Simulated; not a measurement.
# Timings for TaS: PBE, CCSDT(Q) and more

TaS has 2 atoms, and is taken here with a charge of +1 and with spin multiplicity 3, which need not be its ground state. A run at the CCSDT(Q)/def2-TZVPP level (98 basis functions) took 59 s, on one NVIDIA H100 GPU and 2 threads of an AMD EPYC 7R13 (Zen 3). Every run below took under a minute.

Neighbour distances: Ta–S 2.11 Å. Single points, computed with an electronic-structure code. Settings: def2-TZVPP (98 functions); unrestricted; core potential.

| Method | Energy (hartree) | Correlation energy (hartree) | Wall time | Hardware | Notes |
| --- | --- | --- | --- | --- | --- |
| PBE | −454.75032 | – | 16 s | 1 × NVIDIA H100 + 2 threads, AMD EPYC 7R13 (Zen 3) |  |
| r²SCAN | −454.89043 | – | 11 s | 1 × NVIDIA H100 + 2 threads, AMD EPYC 7R13 (Zen 3) |  |
| HF | −453.66156 | – | 6.0 s | 1 thread, AMD EPYC 7R13 (Zen 3) |  |
| B3LYP | −454.91995 | – | 6.5 s | 1 × NVIDIA H100 + 2 threads, AMD EPYC 7R13 (Zen 3) |  |
| PBE0 | −454.73384 | – | 6.5 s | 1 × NVIDIA H100 + 2 threads, AMD EPYC 7R13 (Zen 3) |  |
| ωB97M-V | −454.76809 | – | 13 s | 1 × NVIDIA H100 + 2 threads, AMD EPYC 7R13 (Zen 3) |  |
| PBE-QIDH | −454.46964 | – | 6.5 s | 1 × NVIDIA H100 + 2 threads, AMD EPYC 7R13 (Zen 3) | 9 frozen orbitals |
| RPA@PBE | −454.08632 | −0.46253 | 4.7 s | 1 × NVIDIA H100 + 2 threads, AMD EPYC 7R13 (Zen 3) | 9 frozen orbitals |
| CCSD(T) | −453.95222 | −0.29066 | 41 s | 1 × NVIDIA H100 + 2 threads, AMD EPYC 7R13 (Zen 3) | 9 frozen orbitals |
| CCSDT(Q) | −453.95699 | −0.29543 | 59 s | 1 × NVIDIA H100 + 2 threads, AMD EPYC 7R13 (Zen 3) | 9 frozen orbitals |

No ratio to PBE is drawn for the higher levels, because of searches for a lower state. ⟨S²⟩ of the unrestricted determinant reaches 2.45, against 2.00 for a pure spin state. CCSDT(Q) lies 4.77 millihartree below CCSD(T). The T1 diagnostic reaches 0.078, so coupled cluster is less dependable here than usual.

The CCSDT(Q) run was launched with `dft run in.yaml --threads 2 --pin off --events-out ev --progress --plain --max-ram 24576MiB --backend cuda --devices 0, --max-vram 18GiB`.

Times are wall-clock times, each measured once on a shared host, where other jobs can slow it. Other jobs may have used the GPU too. The program was a development build of December 2026, and later builds may differ in speed. Unless noted, its times include a search for a lower state from other starts. The results hold for the settings shown, and need not be converged.
